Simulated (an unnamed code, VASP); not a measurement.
# What HSE06 cost for Si46C48

The system is a supercell of composition Si46C48 with a charge of +1 per cell. A run at the HSE06 level (94 atoms, 1×1×1 shifted k mesh) took 35 s in the unnamed code, on one NVIDIA GB200 GPU and 8 threads of an Arm Neoverse V2.

Cell: 94 atoms, edges of 9.234, 10.663 and 10.076 Å, angles of 90°, 10.55 Å³ per atom. Single point with forces, populations and analysis of states, run with the unnamed code. Settings: plane waves to 420 eV with PAW; a 1×1×1 shifted k mesh; spin-polarised; symmetry off. HSE06 took 35 s on one NVIDIA GB200 GPU and 8 threads of an Arm Neoverse V2. Result: largest force 0.512 eV/Å.

At one k point in this cell, the results of HSE06 may be off. The forces show that the atoms are well away from equilibrium.

The cell is the same as above. Single point with forces, stress and populations, run with VASP 6.6.1. Settings: plane waves to 520 eV with PAW (C, Si); a 1×1×1 shifted k mesh; spin-polarised; symmetry off. PBEsol result: largest force 0.125 eV/Å, net moment 2.98 μB.

The HSE06 run was launched with `dft run in.yaml --threads 8 --pin off --max-ram 118750MiB --runs-dir r --events-out ev --progress --plain --backend cuda --devices 0, --max-vram 170GiB`.

Each time is the wall time of a single run on a host shared with other jobs, which makes it rough. Other jobs may have used the GPU too. The times of the unnamed code are those of a development build of December 2026. With spin, its times can include a search for a lower state. Some runs may not have reached the lowest state. The results hold for the settings shown, and need not be converged.
